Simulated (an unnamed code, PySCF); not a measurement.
# C5H9OPSi at 4 levels of theory: results, times and hardware

C5H9OPSi (SMILES Cc1ccoc1[SiH2]P) has 17 atoms, and is taken here as neutral and with spin multiplicity 1. A run at the CCSD(T)/def2-SVP level (165 basis functions) needed 61 s in the unnamed code, on 4 threads of an Arm Neoverse V1.

Neighbour distances include: Si–P 2.27 Å, Si–C 1.86 Å, C–O 1.35 to 1.38 Å, C–C 1.37 to 1.49 Å. Single points, run with the unnamed code. Hardware for each run: 4 threads of an Arm Neoverse V1.

| Method | Basis | Energy (hartree) | Correlation energy (hartree) | Wall time | Notes |
| --- | --- | --- | --- | --- | --- |
| MP2 | def2-TZVPP (396 functions) | −900.53405 | −1.31954 | 18 s | 16 frozen orbitals |
| CCSD(T) | def2-SVP (165 functions) | −899.87692 | −1.18435 | 61 s | 16 frozen orbitals |

No ratio is drawn from the two times, since the runs differ in settings.

Another geometry was used too. Neighbour distances include: Si–P 2.24 Å, Si–C 1.87 Å, C–O 1.34 to 1.36 Å, C–C 1.36 to 1.49 Å. NMR calculation, computed with PySCF 2.14.0 (with in-house routines). Settings: pcSseg-1 (195 functions); density fitting; PBE0. Result: mean C shielding 71.3 ppm, mean H shielding 27.89 ppm, HOMO–LUMO gap 6.45 eV.

Another geometry was used too. Neighbour distances include: Si–P 2.25 Å, Si–C 1.87 Å, C–O 1.34 to 1.36 Å, C–C 1.36 to 1.49 Å. Single point, run with the unnamed code. Settings: def2-SVP (165 functions); no search from other starts. r²SCAN-D4 took 3.3 s on 4 threads of an Arm Neoverse V1. Result: energy −901.39942 hartree.

The CCSD(T)/def2-SVP run was launched with `dft run input.yaml --threads 4 --pin off --max-ram 7830MiB --events-out events.jsonl --progress --plain --runs-dir runs`.

Times are wall-clock times, each measured once on a host shared with other jobs, which makes it rough. The times of the unnamed code are those of a development build of December 2026. Unless noted, its times include a search for a lower state from other starts. Results belong to these settings; their convergence is not shown here.
